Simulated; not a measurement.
# Timings for Tl2Br: PBE, PBE0 and more

Tl2Br has 3 atoms, and is taken here with a charge of −1 and with spin multiplicity 3, which need not be its ground state. A run at the PBE0-D4/def2-TZVPD level (169 basis functions) needed 11 s, on 4 threads of an Intel Xeon at 2.5 GHz. Every run below took under a minute.

Neighbour distances: Tl–Tl 3.48 Å, Tl–Br 2.92 Å. Single points, run with an electronic-structure code. Settings: def2-TZVPD (169 functions); unrestricted; no search from other starts; core potential. Each run used 4 threads of an Intel Xeon at 2.5 GHz.

| Method | Energy (hartree) | Wall time | Notes |
| --- | --- | --- | --- |
| PBE-D4 | −2919.02084 | 6.0 s | started from an earlier run |
| r²SCAN-D4 | −2919.47607 | 14 s | started from an earlier run |
| PBE0-D4 | −2919.02956 | 11 s |  |

No ratio to PBE-D4 is drawn for r²SCAN-D4 or PBE0-D4, because of different settings or a start from an earlier run. The highest filled level lies above zero in at least one run, where the extra charge is then held only by the finite basis.

The PBE0-D4 run was launched with `dft run in.yaml --threads 4 --pin off --events-out ev --progress --plain --max-ram 3916MiB`.

Each time is the wall time of a single run on a host shared with other jobs, which makes it rough. The times of the program are those of a development build of December 2026. The results hold for the settings shown, and need not be converged.
